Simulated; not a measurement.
# What PBE and r²SCAN cost for V2Se2O9

The system is a periodic cell of composition V2Se2O9. A run at the r²SCAN level (52 atoms, 4×3×3 k mesh) took 7.3 min, on 4 threads of an Intel Xeon at 2.5 GHz (Skylake/Cascade Lake). Every run below took under ten minutes.

Cell: 52 atoms, space group P2_1/c, edges of 8.182, 10.527 and 10.724 Å, angles of 90°, 126.1° and 90°, 14.35 Å³ per atom. Single points with forces, stress, populations and field gradients, computed with an electronic-structure code. Settings: a 4×3×3 k mesh; no spin polarisation. Each one ran with 4 threads of an Intel Xeon at 2.5 GHz (Skylake/Cascade Lake).

| Method | Basis | Gap (eV) | Pressure (GPa) | Largest force (eV/Å) | Wall time |
| --- | --- | --- | --- | --- | --- |
| PBE | PAW, 420 eV | 1.86 | −2.9 | 1.363 | 4.3 min |
| r²SCAN | PAW, 500 eV | 2.12 | −8.0 | 2.090 | 7.3 min |

No ratio is drawn from the two times, since the runs differ in settings. The forces show that the atoms are well away from equilibrium.

The r²SCAN run was launched with `dft run input.yaml --threads 4 --pin off --max-ram 8192MiB --backend cpu --events-out ev --progress --plain --runs-dir out`.

Times are wall-clock times, each measured once on a host shared with other jobs, which makes it rough. The times of the program are those of a development build of December 2026. Gaps are read on the k mesh, which can miss the band edges. The results hold for the settings shown, and need not be converged.
